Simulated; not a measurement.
# The cost of calculations on C4H3ClF4

C4H3ClF4 (SMILES FC(=CCCl)C(F)(F)F) has 12 atoms, and is taken here as neutral and with spin multiplicity 1. A run at the CCSD(T)/def2-SVP level (145 basis functions) took 56 s, on 4 threads of an Arm Neoverse V1. Every run below took under a minute.

Neighbour distances: C–Cl 1.82 Å, C–F 1.34 Å, C–C 1.33 to 1.51 Å, C–H 1.09 to 1.10 Å. Single points, computed with an electronic-structure code. Each run used 4 threads of an Arm Neoverse V1.
- MP2 (def2-TZVPP, 332 functions; 13 frozen orbitals): 12 s; energy −1012.50838 hartree, correlation energy −1.81243 hartree
- CCSD(T) (def2-SVP, 145 functions; 13 frozen orbitals): 56 s; energy −1011.33744 hartree, correlation energy −1.47400 hartree

No cost ratio is given, since the runs differ in settings.

Another geometry was used too. Neighbour distances: C–Cl 1.80 Å, C–F 1.33 to 1.35 Å, C–C 1.33 to 1.52 Å, C–H 1.08 to 1.09 Å. Single point, computed with an electronic-structure code. Settings: def2-SVP (145 functions); no search from other starts. r²SCAN-D4 took 2.1 s on 4 threads of an Arm Neoverse V1. Result: energy −1012.93018 hartree.

The CCSD(T)/def2-SVP run was launched with `dft run input.yaml --threads 4 --pin off --max-ram 7830MiB --events-out events.jsonl --progress --plain --runs-dir runs`.

Times are wall-clock times, each measured once on a shared host, where other jobs can slow it. The program was a development build of December 2026, and later builds may differ in speed. Unless noted, its times include a search for a lower state from other starts. The results hold for the settings shown, and need not be converged.
